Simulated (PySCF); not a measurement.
C2H3ClF: results and run times by method

C2H3ClF (SMILES FC[CH]Cl) has 7 atoms, and is taken here as neutral and with spin multiplicity 2. A run at the PBE0-D3(BJ)/def2-TZVP level (148 basis functions) took 9.7 s in PySCF, on 1 thread of an Intel Xeon at 2.7 GHz. Every run below took under a minute.

Neighbour distances: C–Cl 1.70 Å, C–F 1.37 Å, C–C 1.48 Å, C–H 1.09 to 1.11 Å. Single points, computed with PySCF 2.14.0 (with in-house routines). Settings: def2-TZVP (148 functions); unrestricted; density fitting.

Method       Energy (hartree)  Dipole (D)  Wall time  Hardware
M06-2X       −637.98904        0.86        11 s       1 thread, Intel Xeon Platinum 8581C (Emerald Rapids)
PBE0-D3(BJ)  −637.74345        0.84        9.7 s      1 thread, Intel Xeon at 2.7 GHz

No ratio is drawn from the two times, since the runs differ in hardware and settings.

Each time is the wall time of a single run on a shared host, where other jobs can slow it. Results belong to these settings; their convergence is not shown here.
